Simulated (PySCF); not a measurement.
# Timings for C6H8S2: LDA, PBE0 and more

C6H8S2 (SMILES C#CC1CCSSC1) has 16 atoms, and is taken here as neutral and with spin multiplicity 1. An NMR calculation at the PBE0/pcSseg-1 level (190 basis functions) needed 29 s in PySCF, on 1 thread of an Intel Xeon Platinum 8375C (Ice Lake). Every run below took under a minute.

Neighbour distances: S–S 2.04 Å, C–S 1.83 Å, C–C 1.20 to 1.54 Å, C–H 1.05 to 1.10 Å. NMR calculations, run with PySCF 2.14.0 (with in-house routines). Settings: density fitting.

| Method | Basis | Mean C shielding (ppm) | Mean H shielding (ppm) | HOMO–LUMO gap (eV) | Wall time | Hardware | Notes |
| --- | --- | --- | --- | --- | --- | --- | --- |
| LDA | 6-311G** (208 functions) | 127.2 | 28.91 | 3.77 | 25 s | 1 thread, Intel Xeon Platinum 8375C (Ice Lake) | continuum solvent, dichloromethane |
| LC-ωPBE | pcSseg-1 (190 functions) | 136.8 | 29.54 | 11.15 | 52 s | 1 thread, Arm Neoverse V1 |  |
| PBE0 | pcSseg-1 (190 functions) | 131.8 | 29.34 | 6.11 | 29 s | 1 thread, Intel Xeon Platinum 8375C (Ice Lake) | also field gradients |

No ratio to LDA/6-311G** is drawn for LC-ωPBE/pcSseg-1 or PBE0/pcSseg-1, since the runs differ in hardware or settings.

Times are wall-clock times, each measured once on a host shared with other jobs, which makes it rough. Results belong to these settings; their convergence is not shown here.
